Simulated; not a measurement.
# BiO: results and run times by method

The system is a crystal of composition BiO. A run at the r²SCAN level (12 atoms, 12×12×2 k mesh) took 1.8 min, on 1 thread of an Arm Neoverse V1. Every run below took under five minutes.

Cell: 12 atoms, space group P-3m1, edges of 3.633, 3.633 and 22.528 Å, angles of 90°, 90° and 120°, 21.46 Å³ per atom. Single points with forces and stress, run with an electronic-structure code. Settings: no spin polarisation. Each run used 1 thread of an Arm Neoverse V1.

| Method | Basis | k mesh | Gap (eV) | Pressure (GPa) | Largest force (eV/Å) | Wall time |
| --- | --- | --- | --- | --- | --- | --- |
| PBE | PAW, 420 eV | 6×6×1 | none | 0.0 | 0.128 | 10 s |
| r²SCAN | PAW, 500 eV | 12×12×2 | none | −2.4 | 0.322 | 1.8 min |

No cost ratio is given, since the runs differ in settings.

The r²SCAN run was launched with `dft run input.yaml --threads 1 --pin off --max-ram 2560MiB --backend cpu --events-out ev --progress --plain --runs-dir out`.

Times are wall-clock times, each measured once on a shared host, where other jobs can slow it. The program was a development build of December 2026, and later builds may differ in speed. The results hold for the settings shown, and need not be converged.
